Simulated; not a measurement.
# Timings for TiHOI3: HF and r²SCAN

TiHOI3 has 6 atoms, and is taken here as neutral and with spin multiplicity 1. A run at the r²SCAN-D4/def2-SVP level (128 basis functions) took 42 s, on 2 threads of an Arm Neoverse V2.

Neighbour distances: I–I 3.16 Å, Ti–I 3.20 to 3.44 Å, O–I 2.02 Å, O–H 0.96 Å. Single points, computed with an electronic-structure code. Hardware for each run: 2 threads of an Arm Neoverse V2.

| Method | Basis | Energy (hartree) | Wall time | Notes |
| --- | --- | --- | --- | --- |
| r²SCAN-D4 | def2-SVP (128 functions) | −1818.40907 | 42 s | no search from other starts; core potential |
| HF | STO-3G (105 functions) | −21466.08440 | 12 s |  |

No ratio is drawn from the two times, since the runs differ in settings.

The r²SCAN-D4/def2-SVP run was launched with `dft run input.yaml --threads 2 --pin off --max-ram 6090MiB --events-out events.jsonl --progress --plain --runs-dir runs`.

Times are wall-clock times, each measured once on a host shared with other jobs, which makes it rough. The program was a development build of December 2026, and later builds may differ in speed. Unless noted, its times include a search for a lower state from other starts. The results hold for the settings shown, and need not be converged.
